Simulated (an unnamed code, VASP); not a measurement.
Timings for EuO: PBE, B3LYP and more

The system is a crystal of composition EuO. A run at the B3LYP level (2 atoms, 5×5×5 k mesh) took 3.4 min in the unnamed code, on 2 threads of an Intel Xeon Platinum 8488C (Sapphire Rapids).

Cell: 2 atoms, space group Fm-3m, edges of 3.637 Å, angles of 60°, 17.01 Å³ per atom. Single points with forces and stress, run with the unnamed code. Settings: spin-polarised.

Method  Basis        k mesh  Gap (eV)  Pressure (GPa)  Net moment (μB)  Wall time  Hardware                                                Notes
LDA     PAW, 420 eV  9×9×9   none      −13.0           6.93             4.5 s      2 threads, Arm Neoverse V1                              also bands on a path
RPBE    PAW, 420 eV  9×9×9   none      −0.6            6.99             4.5 s      2 threads, Arm Neoverse V1                              also bands on a path
r²SCAN  PAW, 500 eV  9×9×9   none      −5.3            6.99             8.3 s      2 threads, Arm Neoverse V2                              also bands on a path
HF      PAW, 420 eV  5×5×5   10.80     8.8             7.00             1.8 min    2 threads, AMD EPYC 9R45 (Zen 5)                        also bands on a path
B3LYP   PAW, 420 eV  5×5×5   0.92      2.0             7.00             3.4 min    2 threads, Intel Xeon Platinum 8488C (Sapphire Rapids)  also bands on a path
HSE06   PAW, 420 eV  5×5×5   none      −1.0            7.00             4.2 min    2 threads, Arm Neoverse V1                              also bands on a path and fields on a grid
PBE0    PAW, 420 eV  5×5×5   1.30      −0.9            7.00             4.3 min    2 threads, Arm Neoverse V1                              also bands on a path and fields on a grid
PBE0    PAW, 420 eV  6×6×6   0.97      −1.0            7.00             44 s       1 × NVIDIA H100 + 2 threads, AMD EPYC 7R13 (Zen 3)

No ratio to LDA is drawn for the higher levels, since the runs differ in hardware or settings.

The starting cell is the same as above. Relaxations of cell and atoms, computed with VASP 6.6.1. Further output: populations. Settings: plane waves to 600 eV with PAW (Eu, O); spin-polarised.

Method  k mesh    Relaxed volume (Å³/atom)  Gap (eV)  Net moment (μB)
revPBE  9×9×9     16.64                     none      6.98
r²SCAN  10×10×10  16.00                     none      6.98

The starting cell is the same as at the start above. Relaxations of cell and atoms, run with the unnamed code. Settings: plane waves to 420 eV with PAW; spin-polarised. Each one ran with 2 threads of an Arm Neoverse V1.

Method  k mesh  Relaxed volume (Å³/atom)  Gap (eV)  Net moment (μB)  Wall time
PBE     9×9×9   16.22                     none      6.96             12 s
B3LYP   5×5×5   17.38                     1.01      7.00             2.4 min

No ratio is drawn from the two times, since the runs differ in settings.

The B3LYP (single point) run was launched with:
    dft run input.yaml --threads 2 --pin off --max-ram 5632MiB --backend cpu --events-out ev --progress --plain --runs-dir out

Times are wall-clock times, each measured once on a shared host, where other jobs can slow it. Other jobs may have used the GPU too. The unnamed code was a development build of December 2026, and later builds may differ in speed. With spin, its times can include a search for a lower state. Gaps are read on the k mesh, which can miss the band edges. Some runs may not have reached the lowest state. The results hold for the settings shown, and need not be converged.
